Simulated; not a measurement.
# AlSiH5Cl at 2 levels of theory: results, times and hardware

AlSiH5Cl (SMILES [SiH3][AlH2-][Cl]) has 8 atoms, and is taken here with a charge of −1 and with spin multiplicity 3, which need not be its ground state. A run at the PBE0/def2-TZVPD level (177 basis functions) finished in 38 s, on 2 threads of an Intel Xeon at 2.5 GHz (Skylake/Cascade Lake). Every run below took under a minute.

Neighbour distances: Al–Cl 2.26 Å, Al–Si 2.50 Å, Si–H 1.51 to 1.52 Å, Al–H 1.61 Å. Single point, run with an electronic-structure code. Settings: def2-TZVPD (177 functions); unrestricted. PBE0 took 38 s on 2 threads of an Intel Xeon at 2.5 GHz (Skylake/Cascade Lake). Result: energy −994.71489 hartree.

Another geometry was used too. Neighbour distances: Al–Cl 2.09 Å, Al–Si 2.45 Å, Si–H 1.49 Å, Al–H 1.62 Å. Single point, computed with an electronic-structure code. Settings: def2-SVPD (115 functions); unrestricted; no search from other starts. r²SCAN-D4 took 9.3 s on 2 threads of an Intel Xeon at 2.5 GHz (Skylake/Cascade Lake). Result: energy −994.68354 hartree.

The PBE0/def2-TZVPD run was launched with `dft run input.yaml --threads 2 --pin off --max-ram 4350MiB --events-out events.jsonl --progress --plain --runs-dir runs`.

Times are wall-clock times, each measured once on a host shared with other jobs, which makes it rough. The program was a development build of December 2026, and later builds may differ in speed. Unless noted, its times include a search for a lower state from other starts. Results belong to these settings; their convergence is not shown here.
